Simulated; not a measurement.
# The cost of calculations on CHSeSi

CHSeSi (SMILES [C+]#[Si][SeH]) has 4 atoms, and is taken here with a charge of +1 and with spin multiplicity 1. A run at the CCSD(T)/def2-TZVPP level (135 basis functions) needed 2.8 min, on 2 threads of an Arm Neoverse V1.

Neighbour distances: Si–Se 2.15 Å, Si–C 1.84 Å, Se–H 1.54 Å. The geometry need not be a minimum. Single points with forces, computed with an electronic-structure code. Settings: def2-TZVPP (135 functions). Each one ran with 2 threads of an Arm Neoverse V1.

| Method | Energy (hartree) | Correlation energy (hartree) | HOMO–LUMO gap (eV) | Wall time | Notes |
| --- | --- | --- | --- | --- | --- |
| PBE-D4 | −2728.69279 | – | – | 2.6 s |  |
| r²SCAN-D4 | −2729.17203 | – | – | 4.3 s |  |
| PBE0-D4 | −2728.77777 | – | 2.01 | 5.5 s |  |
| ωB97M-V | −2729.06488 | – | – | 25 s |  |
| CCSD(T) | −2727.27748 | −0.55214 | – | 2.8 min | 15 frozen orbitals |

On like hardware and at like settings, r²SCAN-D4 took about 1.7 times as long as PBE-D4, ωB97M-V about 9.8 times and CCSD(T) about 66 times.

The CCSD(T) run was launched with `dft run in.yaml --threads 2 --pin off --events-out ev --progress --plain --max-ram 3481MiB`.

Each time is the wall time of a single run on a host shared with other jobs, which makes it rough. The times of the program are those of a development build of December 2026. Unless noted, its times include a search for a lower state from other starts. The results hold for the settings shown, and need not be converged.
